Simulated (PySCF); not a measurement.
# What ωB97X and PBE0 cost for C2H5KP

C2H5KP has 9 atoms, and is taken here with a charge of +1 and with spin multiplicity 1. An NMR calculation at the PBE0/pcSseg-1 level (121 basis functions) needed 9.2 s in PySCF, on 1 thread of an Intel Xeon Platinum 8259CL (Cascade Lake). Every run below took under ten seconds.

Neighbour distances include: K–P 3.29 Å, C–P 1.82 Å, C–C 1.33 Å, P–H 1.42 Å. NMR calculation, run with PySCF 2.14.0 (with in-house routines). Settings: pcSseg-1 (121 functions); density fitting. PBE0 took 9.2 s on 1 thread of an Intel Xeon Platinum 8259CL (Cascade Lake). Result: mean C shielding 50.1 ppm, mean H shielding 25.68 ppm, HOMO–LUMO gap 5.98 eV.

The geometry is the same as above. Single point, run with PySCF 2.14.0 (with in-house routines). Settings: def2-TZVP (162 functions); density fitting. ωB97X-D3(BJ) took 6.8 s on 1 thread of an Intel Xeon Platinum 8259CL (Cascade Lake). Result: energy −1020.40853 hartree, HOMO–LUMO gap 9.49 eV.

Each time is the wall time of a single run on a shared host, where other jobs can slow it. The results hold for the settings shown, and need not be converged.
